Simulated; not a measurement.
# Timings for C2H2S2: HF and r²SCAN

C2H2S2 (SMILES C#C.[S][S]) has 6 atoms, and is taken here as neutral and with spin multiplicity 3, which need not be its ground state. A run at the r²SCAN-D4/def2-SVP level (74 basis functions) took 1.4 s, on 1 thread of an AMD EPYC 9R45 (Zen 5). Every run below took under ten seconds.

Neighbour distances: S–S 1.90 Å, C–C 1.19 Å, C–H 1.05 Å. No bond of normal length joins C2H2 and S2, which come within 3.63 Å. Single points, computed with an electronic-structure code. Settings: unrestricted. Each run used 1 thread of an AMD EPYC 9R45 (Zen 5).

| Method | Basis | Energy (hartree) | Wall time | Notes |
| --- | --- | --- | --- | --- |
| r²SCAN-D4 | def2-SVP (74 functions) | −873.28196 | 1.4 s | no search from other starts |
| HF | STO-3G (30 functions) | −862.17698 | 0.44 s |  |

No cost ratio is given, since the runs differ in settings.

The r²SCAN-D4/def2-SVP run was launched with `dft run input.yaml --threads 1 --pin off --max-ram 2610MiB --events-out events.jsonl --progress --plain --runs-dir runs`.

Times are wall-clock times, each measured once on a host shared with other jobs, which makes it rough. The times of the program are those of a development build of December 2026. Unless noted, its times include a search for a lower state from other starts. Results belong to these settings; their convergence is not shown here.
